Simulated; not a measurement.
# The cost of calculations on Hf28

The system is a slab of composition Hf28. A run at the r²SCAN+rVV10 level (28 atoms, 6×6×1 k mesh) took 6.2 min, on 8 threads of an Intel Xeon Platinum 8259CL (Cascade Lake).

Starting cell: 28 atoms, edges of 8.042, 8.042 and 25.090 Å, angles of 90°, 90° and 120°. Relaxation of the atoms, run with an electronic-structure code. Further output: fields on a grid. Settings: plane waves to 420 eV with PAW (an earlier set); a 6×6×1 k mesh; no spin polarisation. PBE-D3(BJ) took 17 min on 8 threads of an AMD EPYC 7R43 (Zen 3). Result: no gap.

Another structure of this composition: 28 atoms, edges of 7.956, 7.956 and 25.117 Å, angles of 90°, 90° and 120°. Single point with forces and fields on a grid, computed with an electronic-structure code. Settings: plane waves to 500 eV with PAW (an earlier set); a 6×6×1 k mesh; no spin polarisation. r²SCAN+rVV10 took 6.2 min on 8 threads of an Intel Xeon Platinum 8259CL (Cascade Lake). Result: no gap, largest force 0.492 eV/Å.

The r²SCAN+rVV10 run was launched with `dft run input.yaml --threads 8 --pin off --max-ram 24576MiB --backend cpu --events-out ev --progress --plain --runs-dir out`.

Each time is the wall time of a single run on a host shared with other jobs, which makes it rough. The times of the program are those of a development build of December 2026. The results hold for the settings shown, and need not be converged.
